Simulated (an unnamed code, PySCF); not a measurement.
C4H5N3Si at 4 levels of theory: results, times and hardware

C4H5N3Si (SMILES N#Cc1cn([SiH3])cn1) has 13 atoms, and is taken here as neutral and with spin multiplicity 1. A run at the CCSD(T)/def2-SVP level (141 basis functions) needed 19 s in the unnamed code, on 2 threads of an Intel Xeon 6975P-C (Granite Rapids).

Neighbour distances include: Si–N 1.79 Å, C–N 1.17 to 1.39 Å, C–C 1.39 to 1.42 Å, Si–H 1.48 to 1.49 Å. Single points, computed with the unnamed code. Each run used 2 threads of an Intel Xeon 6975P-C (Granite Rapids).

Method   Basis                       Energy (hartree)  Correlation energy (hartree)  Wall time  Notes
MP2      def2-TZVPP (329 functions)  −608.11732        −1.32591                      14 s       12 frozen orbitals
CCSD(T)  def2-SVP (141 functions)    −607.50080        −1.17308                      19 s       12 frozen orbitals

No cost ratio is given, since the runs differ in settings.

Another geometry was used too. Neighbour distances include: Si–N 1.76 Å, C–N 1.15 to 1.37 Å, C–C 1.37 to 1.40 Å, Si–H 1.46 Å. TDDFT calculation with polarisability, computed with PySCF 2.14.0 (with in-house routines). Settings: def2-SVPD (204 functions); density fitting; PBE0 (6 singlets and 2 triplets). Result: lowest singlet excitation 5.84 eV, HOMO–LUMO gap 6.49 eV.

Neighbour distances include: Si–N 1.76 Å, C–N 1.15 to 1.37 Å, C–C 1.37 to 1.40 Å, Si–H 1.46 Å. Single point, run with the unnamed code. Settings: def2-SVP (141 functions); no search from other starts. r²SCAN-D4 took 2.6 s on 2 threads of an Intel Xeon 6975P-C (Granite Rapids). Result: energy −608.63569 hartree, HOMO–LUMO gap 4.94 eV.

The CCSD(T)/def2-SVP run was launched with:
    dft run input.yaml --threads 2 --pin off --max-ram 5220MiB --events-out events.jsonl --progress --plain --runs-dir runs

Times are wall-clock times, each measured once on a shared host, where other jobs can slow it. The unnamed code was a development build of December 2026, and later builds may differ in speed. Unless noted, its times include a search for a lower state from other starts. The results hold for the settings shown, and need not be converged.
